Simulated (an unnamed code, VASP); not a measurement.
# Timings for Si16C16F: PBE, HSE06 and more

The system is a supercell of composition Si16C16F with a charge of +1 per cell. A run at the HSE06 level (33 atoms, 1×1×1 shifted k mesh) took 7.0 s in the unnamed code, on 8 threads of an Intel Xeon 6975P-C (Granite Rapids), building on an earlier run.

Cell: 33 atoms, edges of 7.586 Å, angles of 109.5°, 10.18 Å³ per atom. Single points with forces, run with the unnamed code. Settings: a 1×1×1 shifted k mesh; no spin polarisation. Hardware for each run: 8 threads of an Intel Xeon 6975P-C (Granite Rapids).
- PBE (plane waves to 550 eV with PAW (an earlier set)): 1.8 s; gap 2.98 eV, largest force 0.011 eV/Å
- r²SCAN (plane waves to 500 eV with PAW (an earlier set)): 2.5 s; gap 3.41 eV, largest force 0.654 eV/Å
- HSE06 (plane waves to 420 eV with PAW (an earlier set); started from an earlier run; also populations and analysis of states): 7.0 s; gap 4.10 eV, largest force 0.586 eV/Å

No ratio to PBE is drawn for r²SCAN or HSE06, since the runs differ in settings.

Another structure of this composition: 33 atoms, edges of 6.188, 6.188 and 10.129 Å, angles of 90°, 90° and 120°, 10.18 Å³ per atom. Single points with forces and stress, computed with VASP 6.6.1. Settings: no spin polarisation.
- PBE (plane waves to 520 eV with PAW (C, F, Si); 1×1×1 mesh): largest force 0.715 eV/Å
- r²SCAN (plane waves to 580 eV with PAW (C, F, Si); 1×1×1 shifted mesh; symmetry off; also fields on a grid): largest force 0.205 eV/Å
- HSE06 (plane waves to 520 eV with PAW (C, F, Si); 1×1×1 shifted mesh; PRECFOCK = Fast; symmetry off): largest force 0.272 eV/Å

The HSE06 (unnamed code) run was launched with `dft run input.yaml --threads 8 --pin off --max-ram 18841MiB --backend cpu --events-out ev --progress --plain --runs-dir out`.

Times are wall-clock times, each measured once on a host shared with other jobs, which makes it rough. The unnamed code was a development build of December 2026, and later builds may differ in speed. Gaps lie between the cell's highest filled and lowest empty level on the k mesh. The 1×1×1 mesh is coarse, and a denser one would cost more. The results hold for the settings shown, and need not be converged.
